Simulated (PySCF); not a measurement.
# Timings for CCuF3I: TPSS, PBE0 and more

CCuF3I has 6 atoms, and is taken here with a charge of +1 and with spin multiplicity 1. A run at the PBE0-D3(BJ)/def2-TZVP level (219 basis functions) took 18 s in PySCF, on 1 thread of an Arm Neoverse V1. Every run below took under a minute.

Neighbour distances: Cu–I 2.48 Å, C–I 2.25 Å, C–F 1.29 to 1.31 Å. Single points, computed with PySCF 2.14.0 (with in-house routines). Settings: def2-TZVP (219 functions); density fitting; core potential. Hardware for each run: 1 thread of an Arm Neoverse V1.

| Method | Energy (hartree) | HOMO–LUMO gap (eV) | Wall time |
| --- | --- | --- | --- |
| TPSS-D3(BJ) | −2275.70172 | 3.00 | 42 s |
| LC-ωPBE | −2275.38281 | 10.24 | 35 s |
| PBE0-D3(BJ) | −2275.20072 | 5.38 | 18 s |
| ωB97X-D3(BJ) | −2275.83546 | 9.76 | 19 s |

No ratio to TPSS-D3(BJ) is drawn for LC-ωPBE, PBE0-D3(BJ) or ωB97X-D3(BJ), since the runs differ in settings.

Times are wall-clock times, each measured once on a shared host, where other jobs can slow it. The results hold for the settings shown, and need not be converged.
